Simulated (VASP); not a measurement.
# The cost of calculations on C2H2FI

The system is C2H2FI in a periodic box. A run at the HSE06-D3(BJ) level (6 atoms, 1×1×1 k mesh) needed 11 min in VASP, with 1 MPI rank on an Intel Xeon Platinum 8488C (Sapphire Rapids).

Cell: 6 atoms, edges of 12.000, 11.000 and 13.000 Å, angles of 90°. Single points with forces and stress, run with VASP 6.6.1. Settings: plane waves to 520 eV with PAW (C, F, H, I); a 1×1×1 k mesh; no spin polarisation. Each one ran with 1 MPI rank on an Intel Xeon Platinum 8488C (Sapphire Rapids).
- PBE: 4.4 min; gap 4.06 eV, largest force 1.163 eV/Å
- HSE06-D3(BJ): 11 min; gap 5.33 eV, largest force 0.454 eV/Å

No ratio is drawn from the two times, since the runs differ in settings. The gap is 1.27 eV wider with HSE06-D3(BJ) than with PBE. The time of HSE06-D3(BJ) includes a first step with PBE, which took 2.5 min.

Each step of the HSE06-D3(BJ) run was launched with `mpirun -np 1 vasp_gam > vasp.out`.

Each time is the wall time of a single run on a shared host, where other jobs can slow it. Gaps lie between the cell's highest filled and lowest empty level on the k mesh. Results belong to these settings; their convergence is not shown here.
